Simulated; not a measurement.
# Timings for CH3F3InN: r²SCAN and PBE0

CH3F3InN (SMILES C=[NH+][In-]([F])([F])[F]) has 9 atoms, and is taken here as neutral and with spin multiplicity 3, which need not be its ground state. A run at the PBE0/def2-SVPD level (165 basis functions) took 50 s, on 2 threads of an Arm Neoverse V1. Every run below took under a minute.

Neighbour distances include: In–F 1.95 to 1.98 Å, In–N 2.27 Å, C–N 1.27 Å, N–H 1.02 Å. Single point, run with an electronic-structure code. Settings: def2-SVPD (165 functions); unrestricted; core potential. PBE0 took 50 s on 2 threads of an Arm Neoverse V1. Result: energy −583.54733 hartree.

Another geometry was used too. Neighbour distances include: In–F 1.96 Å, In–N 2.23 Å, C–N 1.25 Å, N–H 1.02 Å. Single point, run with an electronic-structure code. Settings: def2-SVP (111 functions); unrestricted; no search from other starts; core potential. r²SCAN-D4 took 8.7 s on 2 threads of an Arm Neoverse V1. Result: energy −583.80032 hartree.

The PBE0/def2-SVPD run was launched with `dft run input.yaml --threads 2 --pin off --max-ram 4350MiB --events-out events.jsonl --progress --plain --runs-dir runs`.

Each time is the wall time of a single run on a shared host, where other jobs can slow it. The times of the program are those of a development build of December 2026. Unless noted, its times include a search for a lower state from other starts. The results hold for the settings shown, and need not be converged.
